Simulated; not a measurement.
# Ga13As13H30 at 3 levels of theory: results, times and hardware

Ga13As13H30 has 56 atoms, and is taken here with a charge of +1 and with spin multiplicity 2. A run at the PBE0-D4/def2-SVP level (982 basis functions) finished in 84 s, on one NVIDIA H100 GPU and 11 threads of an AMD EPYC 7R13 (Zen 3). Every run below took under five minutes.

Neighbour distances: Ga–As 2.43 to 2.53 Å, As–H 1.53 Å, Ga–H 1.58 Å. Single points, run with an electronic-structure code. Settings: def2-SVP (982 functions); unrestricted; no search from other starts; density fitting. Each run used one NVIDIA H100 GPU and 11 threads of an AMD EPYC 7R13 (Zen 3).

| Method | Energy (hartree) | Wall time | Notes |
| --- | --- | --- | --- |
| PBE-D4 | −54093.23008 | 15 s | started from an earlier run |
| BHLYP-D4 | −54100.92136 | 75 s | started from an earlier run |
| PBE0-D4 | −54094.63851 | 84 s |  |

No ratio to PBE-D4 is drawn for BHLYP-D4 or PBE0-D4, because of different settings or a start from an earlier run.

The PBE0-D4 run was launched with `dft run in.yaml --threads 11 --pin off --events-out ev --progress --plain --max-ram 174080MiB --backend cuda --devices 0, --max-vram 75GiB`.

Times are wall-clock times, each measured once on a host shared with other jobs, which makes it rough. The times of the program are those of a development build of December 2026. The results hold for the settings shown, and need not be converged.
